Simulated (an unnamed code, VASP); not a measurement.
# MnHO2 at 2 levels of theory: results, times and hardware

The system is a crystal of composition MnHO2. A run at the r²SCAN+U level (8 atoms, 4×4×6 k mesh) needed 14 min in VASP, with 1 MPI rank on an Intel Xeon Platinum 8488C (Sapphire Rapids).

Starting cell: 8 atoms, space group Pmn2_1, edges of 2.893, 4.440 and 5.237 Å, angles of 90°, 8.41 Å³ per atom. Relaxation of cell and atoms, run with the unnamed code. Further output: populations. Settings: plane waves to 420 eV with PAW; a 6×4×4 k mesh; spin-polarised; PBE. Result: relaxed volume 8.82 Å³/atom, gap 0.23 eV, net moment 8.00 μB.

Another cell: 8 atoms, space group Pmn2_1, edges of 4.636, 4.153 and 2.785 Å, angles of 90°, 6.70 Å³ per atom. Single point with forces, stress and populations, computed with VASP 6.6.1. Settings: plane waves to 660 eV with PAW (H, Mn_pv, O); a 4×4×6 k mesh; spin-polarised; symmetry off. r²SCAN+U (U = 2.04 eV on Mn) took 14 min with 1 MPI rank on an Intel Xeon Platinum 8488C (Sapphire Rapids). Result: no gap, pressure 67.1 GPa, largest force 2.266 eV/Å, net moment 8.00 μB.

The forces show that the atoms are well away from equilibrium. The time of r²SCAN+U includes a first step with PBE, which took 3.1 min. A busy host probably lengthened the run of r²SCAN+U.

Each step of the r²SCAN+U run was launched with `mpirun -np 1 vasp_std > vasp.out`.

Each time is the wall time of a single run on a host shared with other jobs, which makes it rough. Gaps are read on the k mesh, which can miss the band edges. Results belong to these settings; their convergence is not shown here.
